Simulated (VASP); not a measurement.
# How long does r²SCAN take for B3C2?

The system is a crystal of composition B3C2. A run at the r²SCAN level (5 atoms, 12×12×12 k mesh) needed 55 min in VASP, with 1 MPI rank on an Intel Xeon.

Cell: 5 atoms, space group R-3m, edges of 7.392 Å, angles of 21.4°, 9.38 Å³ per atom. Single points with forces and stress, computed with VASP 6.6.1. Settings: a 12×12×12 k mesh; no spin polarisation. Each run used 1 MPI rank on an Intel Xeon.

| Method | Basis | Gap (eV) | Pressure (GPa) | Largest force (eV/Å) | Wall time |
| --- | --- | --- | --- | --- | --- |
| PBE | PAW (B, C), 520 eV | none | 0.2 | 0.021 | 11 min |
| r²SCAN | PAW (B, C), 660 eV | none | −1.6 | 0.202 | 55 min |

No ratio is drawn from the two times, since the runs differ in settings. The time of r²SCAN includes a first step with PBE, which took 15 min.

Each step of the r²SCAN run was launched with `mpirun -np 1 vasp_std > vasp.out`.

Times are wall-clock times, each measured once on a shared host, where other jobs can slow it. Results belong to these settings; their convergence is not shown here.
